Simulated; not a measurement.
# How long does r²SCAN take for CHBClLi?

CHBClLi has 5 atoms, and is taken here as neutral and with spin multiplicity 1. A run at the r²SCAN-D4/def2-SVP level (60 basis functions) finished in 2.6 s, on 1 thread of an Intel Xeon at 2.5 GHz (Skylake/Cascade Lake). Every run below took under ten seconds.

Neighbour distances include: C–Cl 1.76 Å, Li–Cl 2.26 Å, B–C 1.34 Å, Li–C 1.91 Å. Single points, run with an electronic-structure code. Hardware for each run: 1 thread of an Intel Xeon at 2.5 GHz (Skylake/Cascade Lake).

| Method | Basis | Energy (hartree) | Wall time | Notes |
| --- | --- | --- | --- | --- |
| r²SCAN-D4 | def2-SVP (60 functions) | −530.92869 | 2.6 s | no search from other starts |
| HF | STO-3G (25 functions) | −524.17201 | 0.30 s |  |

No ratio is drawn from the two times, since the runs differ in settings.

The r²SCAN-D4/def2-SVP run was launched with `dft run input.yaml --threads 1 --pin off --max-ram 2610MiB --events-out events.jsonl --progress --plain --runs-dir runs`.

Times are wall-clock times, each measured once on a shared host, where other jobs can slow it. The program was a development build of December 2026, and later builds may differ in speed. Unless noted, its times include a search for a lower state from other starts. The results hold for the settings shown, and need not be converged.
